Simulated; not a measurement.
What PBE and RPA@PBE cost for Ge5

Ge5 has 5 atoms, and is taken here with a charge of +1 and with spin multiplicity 2. A run at the RPA@PBE/def2-TZVP level (240 basis functions) took 16 s, on 4 threads of an Arm Neoverse V1, building on an earlier run. Every run below took under a minute.

Neighbour distances: Ge–Ge 2.46 to 2.61 Å. Single points, run with an electronic-structure code. Settings: unrestricted; no search from other starts. Hardware for each run: 4 threads of an Arm Neoverse V1.

Method     Basis                      Energy (hartree)  Correlation energy (hartree)  Wall time  Notes
PBE-D4     def2-TZVP (240 functions)  −10383.28323      –                             7.5 s      started from an earlier run
r²SCAN-D4  def2-TZVP (240 functions)  −10384.76486      –                             20 s       started from an earlier run
HF         6-31G (135 functions)      −10374.87337      –                             14 s
B3LYP-D4   6-31G (135 functions)      −10383.27254      –                             8.5 s
PBE0-D4    def2-TZVP (240 functions)  −10383.51448      –                             22 s       started from an earlier run
B2PLYP     def2-TZVP (240 functions)  −10382.97718      –                             33 s       45 frozen orbitals; started from an earlier run
MP2        def2-TZVP (240 functions)  −10377.75457      −1.15266                      38 s       45 frozen orbitals; started from an earlier run
RPA@PBE    def2-TZVP (240 functions)  −10378.18530      −1.70513                      16 s       45 frozen orbitals; started from an earlier run

On like hardware and at like settings, B3LYP-D4/6-31G took about 0.63 times as long as HF/6-31G. A ratio under one can come from fewer iterations or a quieter host. No ratio to HF/6-31G is drawn for the other higher levels, since the runs differ in settings. ⟨S²⟩ of the unrestricted determinant reaches 1.03, against 0.75 for a pure spin state.

The RPA@PBE/def2-TZVP run was launched with:
    dft run in.yaml --threads 4 --pin off --events-out ev --progress --plain --max-ram 4787MiB

Each time is the wall time of a single run on a shared host, where other jobs can slow it. The program was a development build of December 2026, and later builds may differ in speed. Results belong to these settings; their convergence is not shown here.
